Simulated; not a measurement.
# How long does r²SCANh take for WH6OBrF?

WH6OBrF has 10 atoms, and is taken here as neutral and with spin multiplicity 1. A geometry optimisation at the r²SCANh-D4/def2-SVP level (122 basis functions) finished in 43 s, on 4 threads of an Arm Neoverse V2. Every run below took under five minutes.

Neighbour distances at the start: W–Br 2.54 Å, W–F 1.86 Å, W–H 1.65 to 1.68 Å, O–H 0.96 to 0.98 Å. No bond of normal length joins WH4BrF and H2O, which come within 2.75 Å. Geometry optimisation, run with an electronic-structure code. Settings: def2-SVP (122 functions); core potential. r²SCANh-D4 took 43 s on 4 threads of an Arm Neoverse V2. Result: energy −2819.42343 hartree, dipole 3.90 D.

Neighbour distances at the start: W–Br 2.57 Å, W–F 1.89 Å, W–H 1.66 to 1.67 Å, O–H 0.95 to 0.97 Å. No bond of normal length joins WH4BrF and H2O, which come within 2.73 Å. Geometry optimisation, run with an electronic-structure code. Settings: def2-SVP (122 functions); core potential. HF took 64 s on 2 threads of an Arm Neoverse V1. Result: energy −2816.10126 hartree, dipole 4.64 D.

The r²SCANh-D4 run was launched with `dft run input.yaml --threads 4 --pin off --max-ram 5120MiB --backend cpu --events-out ev --progress --plain --runs-dir out`.

Each time is the wall time of a single run on a host shared with other jobs, which makes it rough. The times of the program are those of a development build of December 2026. Unless noted, its times include a search for a lower state from other starts. Results belong to these settings; their convergence is not shown here.
